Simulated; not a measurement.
# Timings for C4Ca: PBE, PBE0 and more

C4Ca has 5 atoms, and is taken here as neutral and with spin multiplicity 1. A run at the PBE0-D4/def2-TZVP level (160 basis functions) took 1.4 s, on 4 threads of an Arm Neoverse V2, building on an earlier run. Every run below took under ten seconds.

Neighbour distances: Ca–C 2.41 to 2.58 Å, C–C 1.28 to 1.35 Å. Single points, run with an electronic-structure code. Settings: def2-TZVP (160 functions); no search from other starts; started from an earlier run. Each run used 4 threads of an Arm Neoverse V2.

| Method | Energy (hartree) | HOMO–LUMO gap (eV) | Wall time |
| --- | --- | --- | --- |
| PBE-D4 | −829.48522 | 1.93 | 1.0 s |
| r²SCAN-D4 | −829.76913 | 2.67 | 2.4 s |
| PBE0-D4 | −829.52135 | 3.38 | 1.4 s |

No ratio to PBE-D4 is drawn for r²SCAN-D4 or PBE0-D4, because of a start from an earlier run.

The PBE0-D4 run was launched with `dft run in.yaml --threads 4 --pin off --events-out ev --progress --plain --max-ram 3916MiB`.

Times are wall-clock times, each measured once on a shared host, where other jobs can slow it. The times of the program are those of a development build of December 2026. The results hold for the settings shown, and need not be converged.
